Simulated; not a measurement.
# TiBi2O5: results and run times by method

The system is a crystal of composition TiBi2O5. A run at the HSE06 level (16 atoms, 4×4×4 k mesh) took 3.6 min, on one NVIDIA H100 GPU and 2 threads of an AMD EPYC 7R13 (Zen 3). Every run below took under five minutes.

Cell: 16 atoms, space group Cmc2_1, edges of 8.449, 8.449 and 5.564 Å, angles of 90°, 90° and 38.7°, 15.52 Å³ per atom. Single points with forces, stress and bands on a path, run with an electronic-structure code. Settings: no spin polarisation. Each one ran with one NVIDIA H100 GPU and 2 threads of an AMD EPYC 7R13 (Zen 3).
- PBE (plane waves to 420 eV with PAW; 6×6×6 mesh): 14 s; gap 2.73 eV, pressure 3.9 GPa, largest force 0.376 eV/Å
- r²SCAN (plane waves to 500 eV with PAW; 6×6×6 mesh; also fields on a grid): 15 s; gap 3.14 eV, pressure 0.0 GPa, largest force 0.002 eV/Å
- HSE06 (plane waves to 420 eV with PAW; 4×4×4 mesh): 3.6 min; gap 3.88 eV, pressure −1.3 GPa, largest force 0.351 eV/Å
- PBE0 (plane waves to 420 eV with PAW; 4×4×4 mesh): 3.3 min; gap 4.59 eV, pressure −1.3 GPa, largest force 0.344 eV/Å

No ratio to PBE is drawn for r²SCAN, HSE06 or PBE0, since the runs differ in settings.

Starting cell: 16 atoms, space group Cmc2_1, edges of 8.524, 8.524 and 5.688 Å, angles of 90°, 90° and 39.2°, 16.32 Å³ per atom. Relaxation of cell and atoms, computed with an electronic-structure code. Further output: fields on a grid. Settings: plane waves to 500 eV with PAW; a 4×4×4 k mesh; no spin polarisation. r²SCAN took 88 s on one NVIDIA H100 GPU and 2 threads of an AMD EPYC 7R13 (Zen 3). Result: relaxed volume 15.52 Å³/atom, gap 3.14 eV.

Times are wall-clock times, each measured once on a shared host, where other jobs can slow it. Other jobs may have used the GPU too. The times of the program are those of a development build of December 2026. Gaps are read on the k mesh, which can miss the band edges. Results belong to these settings; their convergence is not shown here.
